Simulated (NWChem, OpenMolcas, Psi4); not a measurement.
# Timings for C3H6O2: PBE, CCSD and more

C3H6O2 (SMILES COC(C)=O) has 11 atoms, and is taken here as neutral and with spin multiplicity 3, which need not be its ground state. A run at the CCSD/6-31G* level (82 basis functions) finished in 82 s in Psi4, on 1 thread of an Intel Xeon Platinum 8488C (Sapphire Rapids).

Neighbour distances: C–O 1.20 to 1.42 Å, C–C 1.50 Å, C–H 1.09 Å. Single points, computed with Psi4 1.11. Settings: 6-31G* (82 functions); unrestricted.

| Method | Energy (hartree) | Correlation energy (hartree) | Dipole (D) | Wall time | Hardware | Notes |
| --- | --- | --- | --- | --- | --- | --- |
| PBE | −267.86204 | – | 0.82 | 65 s | 1 thread, Intel Xeon Platinum 8259CL (Cascade Lake) | also forces |
| r²SCAN | −268.03480 | – | 0.72 | 2.6 min | 1 thread, Intel Xeon Platinum 8259CL (Cascade Lake) | also forces |
| HF | −266.63108 | – | 0.97 | 5.7 s | 1 thread, Intel Xeon Platinum 8488C (Sapphire Rapids) | also forces |
| B3LYP | −268.18338 | – | 0.69 | 49 s | 1 thread, Intel Xeon Platinum 8488C (Sapphire Rapids) |  |
| HSE06 | −267.90561 | – | 0.66 | 1.8 min | 1 thread, Intel Xeon Platinum 8488C (Sapphire Rapids) |  |
| ωB97M-V | −268.06862 | – | 0.65 | 12 min | 1 thread, AMD EPYC 7R43 (Zen 3) |  |
| DSD-PBEP86 | −267.57472 | – | – | 46 s | 1 thread, Intel Xeon Platinum 8488C (Sapphire Rapids) | 5 frozen orbitals; density fitting for correlation |
| MP2 | −267.29585 | −0.66478 | – | 5.4 s | 1 thread, Intel Xeon Platinum 8488C (Sapphire Rapids) | 5 frozen orbitals |
| MP3 | −267.33490 | −0.70382 | – | 12 s | 1 thread, Intel Xeon Platinum 8488C (Sapphire Rapids) | 5 frozen orbitals |
| CCSD | −267.35452 | −0.72345 | – | 82 s | 1 thread, Intel Xeon Platinum 8488C (Sapphire Rapids) | 5 frozen orbitals |

At the same numerical settings on the same kind of machine, CCSD took about 15 times as long as MP2. No ratio to MP2 is drawn for MP3, because of possibly different loads on the hosts. MP2 gives 92 % of the correlation energy of CCSD. The T1 diagnostic reaches 0.054, so coupled cluster is less dependable here than usual.

The geometry is the same as above. Single points, run with OpenMolcas 26.06. Settings: 6-31G* (82 functions); unrestricted. Hardware for each run: 1 thread of an Arm Neoverse V1.

| Method | Energy (hartree) | Dipole (D) |
| --- | --- | --- |
| PBE | −267.86204 | 0.82 |
| r²SCAN | −268.03479 | 0.72 |
| HF | −266.66418 | 0.67 |
| PBE0 | −267.88219 | 0.66 |

The geometry is the same as above. Single points, computed with NWChem 7.3.0. Settings: 6-31G* (82 functions); unrestricted.

| Method | Energy (hartree) | Correlation energy (hartree) | Dipole (D) | Notes |
| --- | --- | --- | --- | --- |
| SVWN5 | −265.99440 | – | 0.88 |  |
| r²SCAN | −268.03479 | – | 0.72 |  |
| HF | −266.66418 | – | 0.67 |  |
| CAM-B3LYP | −268.06270 | – | 0.65 |  |
| B2PLYP | −267.89429 | – | – | 5 frozen orbitals |
| MP2 | −267.33344 | −0.66926 | – | 5 frozen orbitals |
| MP3 | −267.37222 | −0.70804 | – | 5 frozen orbitals |
| CCSD | −267.38797 | −0.72379 | – | 5 frozen orbitals |

MP2 gives 92 % of the correlation energy of CCSD.

The CCSD (Psi4) run was launched with `psi4 -n 1 c3h6o2.in c3h6o2.out`.

Times are wall-clock times, each measured once on a host shared with other jobs, which makes it rough. The results hold for the settings shown, and need not be converged.
